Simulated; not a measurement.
# How long does r²SCAN take for CKSn?

CKSn has 3 atoms, and is taken here with a charge of +1 and with spin multiplicity 1. A run at the r²SCAN-D4/def2-SVP level (64 basis functions) finished in 16 s, on 1 thread of an Arm Neoverse N1. Every run below took under a minute.

Neighbour distances: K–Sn 4.20 Å, Sn–C 2.08 Å. Single points, computed with an electronic-structure code. Each one ran with 1 thread of an Arm Neoverse N1.

| Method | Basis | Energy (hartree) | Wall time | Notes |
| --- | --- | --- | --- | --- |
| r²SCAN-D4 | def2-SVP (64 functions) | −851.82334 | 16 s | no search from other starts; core potential |
| HF | STO-3G (45 functions) | −6593.42627 | 3.6 s |  |

No ratio is drawn from the two times, since the runs differ in settings.

The r²SCAN-D4/def2-SVP run was launched with `dft run input.yaml --threads 1 --pin off --max-ram 2610MiB --events-out events.jsonl --progress --plain --runs-dir runs`.

Each time is the wall time of a single run on a host shared with other jobs, which makes it rough. The times of the program are those of a development build of December 2026. Unless noted, its times include a search for a lower state from other starts. Results belong to these settings; their convergence is not shown here.
